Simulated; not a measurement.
The cost of calculations on C2H3LiS

C2H3LiS has 7 atoms, and is taken here as neutral and with spin multiplicity 1. A run at the CCSD(T)/def2-TZVPP level (165 basis functions) finished in 29 s, on 2 threads of an Arm Neoverse V1. Every run below took under a minute.

Neighbour distances include: C–S 1.73 Å, Li–S 2.18 Å, C–C 1.36 Å, Li–C 2.14 to 2.18 Å. Single points, computed with an electronic-structure code. Settings: def2-TZVPP (165 functions). Hardware for each run: 2 threads of an Arm Neoverse V1.

Method     Energy (hartree)  Correlation energy (hartree)  HOMO–LUMO gap (eV)  Wall time  Notes
PBE-D4     −483.49905        –                             –                   2.0 s
r²SCAN-D4  −483.71532        –                             –                   4.6 s
B3LYP-D4   −483.83018        –                             –                   2.6 s
PBE0-D4    −483.54208        –                             4.66                2.5 s
ωB97M-V    −483.72535        –                             –                   9.5 s
CCSD(T)    −483.12711        −0.60593                      –                   29 s       7 frozen orbitals

On like hardware and at like settings, r²SCAN-D4 took about 2.3 times as long as PBE-D4, ωB97M-V about 4.7 times and CCSD(T) about 14 times.

The CCSD(T) run was launched with:
    dft run in.yaml --threads 2 --pin off --events-out ev --progress --plain --max-ram 4352MiB

Times are wall-clock times, each measured once on a shared host, where other jobs can slow it. The program was a development build of December 2026, and later builds may differ in speed. Unless noted, its times include a search for a lower state from other starts. Results belong to these settings; their convergence is not shown here.
